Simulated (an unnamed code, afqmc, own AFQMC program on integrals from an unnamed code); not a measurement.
# The cost of calculations on AlBH

AlBH has 3 atoms, and is taken here as neutral and with spin multiplicity 6, which need not be its ground state. A run at the CCSDT(Q)/cc-pVTZ level (78 basis functions) finished in 65 s in the unnamed code, on 1 thread of an Arm Neoverse V2.

Neighbour distances: Al–B 1.94 Å, B–H 1.19 Å. The geometry need not be a minimum. Single points, run with the unnamed code.

| Method | Basis | Energy (hartree) | Correlation energy (hartree) | Wall time | Hardware | Notes |
| --- | --- | --- | --- | --- | --- | --- |
| BLYP | cc-pVTZ (78 functions) | −267.48638 | – | 2.6 s | 1 thread, Arm Neoverse V2 | unrestricted |
| PBE | cc-pVTZ (78 functions) | −267.32995 | – | 2.7 s | 1 thread, Arm Neoverse V2 | unrestricted |
| r²SCAN | cc-pVTZ (78 functions) | −267.48064 | – | 3.9 s | 1 thread, Arm Neoverse V2 | unrestricted |
| HF | cc-pVTZ (78 functions) | −266.89938 | – | 0.51 s | 1 thread, Arm Neoverse V2 | unrestricted |
| B3LYP | cc-pVTZ (78 functions) | −267.52220 | – | 2.0 s | 1 thread, Arm Neoverse V2 | unrestricted |
| PBE0 | cc-pVTZ (78 functions) | −267.36179 | – | 2.6 s | 1 thread, Arm Neoverse V2 | unrestricted |
| ωB97M-V | cc-pVTZ (78 functions) | −267.45552 | – | 6.5 s | 1 thread, Arm Neoverse V2 | unrestricted |
| B2PLYP | cc-pVTZ (78 functions) | −267.35219 | – | 2.2 s | 1 thread, Arm Neoverse V2 | 6 frozen orbitals; unrestricted |
| RPA@PBE | cc-pVTZ (78 functions) | −267.10968 | −0.23530 | 3.8 s | 1 thread, Arm Neoverse V2 | 6 frozen orbitals; unrestricted |
| CCSD(T) | cc-pVTZ (78 functions) | −267.00285 | −0.10346 | 3.2 s | 1 thread, Arm Neoverse V2 | 6 frozen orbitals; unrestricted |
| CCSD(T) | def2-QZVPP (157 functions) | −267.01317 | −0.10768 | 32 s | 1 thread, Arm Neoverse V1 | 6 frozen orbitals; unrestricted |
| CCSDT(Q) | cc-pVTZ (78 functions) | −267.00410 | −0.10471 | 65 s | 1 thread, Arm Neoverse V2 | 6 frozen orbitals; unrestricted |
| CCSDTQ | 6-31G (24 functions) | −266.88158 | −0.05134 | 8.5 s | 1 thread, Arm Neoverse V2 | 6 frozen orbitals; unrestricted |
| full CI | 6-31G (24 functions) | −266.88153 | – | 3.3 s | 1 thread, Arm Neoverse V2 | 6 frozen orbitals; restricted open-shell |
| full CI | 6-31G (24 functions) | −266.88153 | – | 3.7 s | 1 × NVIDIA H100 + 1 thread, AMD EPYC 7R13 (Zen 3) | 6 frozen orbitals; restricted open-shell |

No ratio to PBE/cc-pVTZ is drawn for the higher levels, because of different hardware or settings or searches for a lower state. CCSDT(Q)/cc-pVTZ lies 1.25 millihartree below CCSD(T)/cc-pVTZ. The T1 diagnostic reaches 0.051, so coupled cluster is less dependable here than usual.

The geometry is the same as above. Single point, run with afqmc (an in-house AFQMC program). Settings: cc-pVDZ (37 functions); unrestricted; 7 correlated electrons; integrals made beforehand. AFQMC/CISD (phaseless, with the CISD trial state; statistical error 0.15 millihartree) result: energy −266.97027 hartree.

The CCSDT(Q)/cc-pVTZ run was launched with `dft run in.yaml --threads 1 --pin off --events-out ev --progress --plain --max-ram 2393MiB`.

Times are wall-clock times, each measured once on a host shared with other jobs, which makes it rough. Other jobs may have used the GPU too. The unnamed code was a development build of December 2026, and later builds may differ in speed. Unless noted, its times include a search for a lower state from other starts. Results belong to these settings; their convergence is not shown here.
